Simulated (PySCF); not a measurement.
# C6H10OS: results and run times by method

C6H10OS (SMILES CC#CCS(=O)CC) has 18 atoms, and is taken here as neutral and with spin multiplicity 1. An NMR calculation at the PBE0/pcSseg-1 level (193 basis functions) finished in 32 s in PySCF, on 1 thread of an Arm Neoverse V1. Every run below took under a minute.

Neighbour distances: S–O 1.46 Å, C–S 1.86 to 1.88 Å, C–C 1.20 to 1.52 Å, C–H 1.09 Å. NMR calculations, computed with PySCF 2.14.0 (with in-house routines). Settings: density fitting. Each run used 1 thread of an Arm Neoverse V1.
- KT2 (pcSseg-1, 193 functions): 44 s; mean C shielding 138.7 ppm, mean H shielding 29.31 ppm, HOMO–LUMO gap 4.61 eV
- PBE0 (pcSseg-1, 193 functions; also field gradients): 32 s; mean C shielding 138.3 ppm, mean H shielding 29.44 ppm, HOMO–LUMO gap 6.82 eV
- WP04 (ANO-RCC-VDZP, 166 functions; continuum solvent, tetrahydrofuran): 50 s; mean C shielding 136.1 ppm, mean H shielding 29.65 ppm, HOMO–LUMO gap 6.12 eV

No ratio to KT2/pcSseg-1 is drawn for PBE0/pcSseg-1 or WP04/ANO-RCC-VDZP, since the runs differ in settings.

Times are wall-clock times, each measured once on a shared host, where other jobs can slow it. The results hold for the settings shown, and need not be converged.
